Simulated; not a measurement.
What PBE and HSE06 cost for B17N18H

The system is a supercell of composition B17N18H with a charge of −1 per cell. A run at the HSE06 level (36 atoms, 1×1×1 shifted k mesh) finished in 14 s, on 8 threads of an AMD EPYC 9R45 (Zen 5), building on an earlier run. Every run below took under a minute.

Cell: 36 atoms, edges of 7.465, 7.465 and 6.495 Å, angles of 90°, 90° and 120°, 8.71 Å³ per atom. Single points with forces, computed with an electronic-structure code. Settings: a 1×1×1 shifted k mesh; spin-polarised; total moment held. Each run used 8 threads of an AMD EPYC 9R45 (Zen 5).

Method  Basis                         Gap (eV)  Largest force (eV/Å)  Net moment (μB)  Wall time  Notes
PBE     PAW (an earlier set), 550 eV  1.15      0.028                 1.00             2.2 s
r²SCAN  PAW (an earlier set), 500 eV  1.76      0.336                 1.00             3.6 s
HSE06   PAW (an earlier set), 420 eV  2.73      0.357                 1.00             14 s       started from an earlier run; also populations, field gradients and analysis of states

No ratio to PBE is drawn for r²SCAN or HSE06, since the runs differ in settings. At one k point in this cell, the results of HSE06 may be off.

The HSE06 run was launched with:
    dft run input.yaml --threads 8 --pin off --max-ram 18841MiB --backend cpu --events-out ev --progress --plain --runs-dir out

Each time is the wall time of a single run on a shared host, where other jobs can slow it. The times of the program are those of a development build of December 2026. With spin, its times can include a search for a lower state. Gaps lie between the cell's highest filled and lowest empty level on the k mesh. The 1×1×1 mesh is coarse, and a denser one would cost more. Results belong to these settings; their convergence is not shown here.
